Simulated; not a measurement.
# C5H6S2: results and run times by method

C5H6S2 (SMILES S=C1C=CSCC1) has 13 atoms, and is taken here as neutral and with spin multiplicity 1. A run at the CCSD(T)/def2-SVP level (136 basis functions) finished in 21 s, on 4 threads of an Arm Neoverse V1. Every run below took under a minute.

Neighbour distances: C–S 1.64 to 1.82 Å, C–C 1.36 to 1.52 Å, C–H 1.09 to 1.11 Å. Single points, run with an electronic-structure code. Each run used 4 threads of an Arm Neoverse V1.
- MP2 (def2-TZVPP, 323 functions; 15 frozen orbitals): 12 s; energy −989.10925 hartree, correlation energy −1.15336 hartree
- CCSD(T) (def2-SVP, 136 functions; 15 frozen orbitals): 21 s; energy −988.49441 hartree, correlation energy −1.02906 hartree

No ratio is drawn from the two times, since the runs differ in settings.

Another geometry was used too. Neighbour distances: C–S 1.64 to 1.83 Å, C–C 1.35 to 1.52 Å, C–H 1.08 to 1.10 Å. Single point, run with an electronic-structure code. Settings: def2-SVP (136 functions); no search from other starts. r²SCAN-D4 took 2.1 s on 4 threads of an Arm Neoverse V1. Result: energy −989.94925 hartree.

The CCSD(T)/def2-SVP run was launched with `dft run input.yaml --threads 4 --pin off --max-ram 7830MiB --events-out events.jsonl --progress --plain --runs-dir runs`.

Times are wall-clock times, each measured once on a host shared with other jobs, which makes it rough. The times of the program are those of a development build of December 2026. Unless noted, its times include a search for a lower state from other starts. Results belong to these settings; their convergence is not shown here.
